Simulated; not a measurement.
# CdZnTe2 at 2 levels of theory: results, times and hardware

The system is a crystal of composition CdZnTe2. A run at the r²SCAN level (4 atoms, 6×6×4 k mesh) finished in 14 s, on 2 threads of an AMD EPYC 7R43 (Zen 3).

Cell: 4 atoms, space group P4/mmm, edges of 4.189, 4.189 and 5.938 Å, angles of 90°, 26.05 Å³ per atom. Single points with forces, stress and bands on a path, computed with an electronic-structure code. Settings: a 6×6×4 k mesh; no spin polarisation. Each one ran with 2 threads of an AMD EPYC 7R43 (Zen 3).

| Method | Basis | Gap (eV) | Pressure (GPa) | Wall time |
| --- | --- | --- | --- | --- |
| PBE | PAW, 420 eV | none | 1.0 | 9.9 s |
| r²SCAN | PAW, 500 eV | none | 0.0 | 14 s |

No cost ratio is given, since the runs differ in settings.

Starting cell: 4 atoms, space group P4/mmm, edges of 4.230, 4.230 and 5.940 Å, angles of 90°, 26.58 Å³ per atom. Relaxation of cell and atoms, computed with an electronic-structure code. Settings: plane waves to 500 eV with PAW; a 6×6×4 k mesh; no spin polarisation. r²SCAN took 47 s on 2 threads of an AMD EPYC 7R43 (Zen 3). Result: relaxed volume 26.05 Å³/atom, no gap.

The r²SCAN (single point) run was launched with `dft run input.yaml --threads 2 --pin off --max-ram 2211MiB --backend cpu --events-out ev --progress --plain --runs-dir out`.

Times are wall-clock times, each measured once on a shared host, where other jobs can slow it. The times of the program are those of a development build of December 2026. The results hold for the settings shown, and need not be converged.
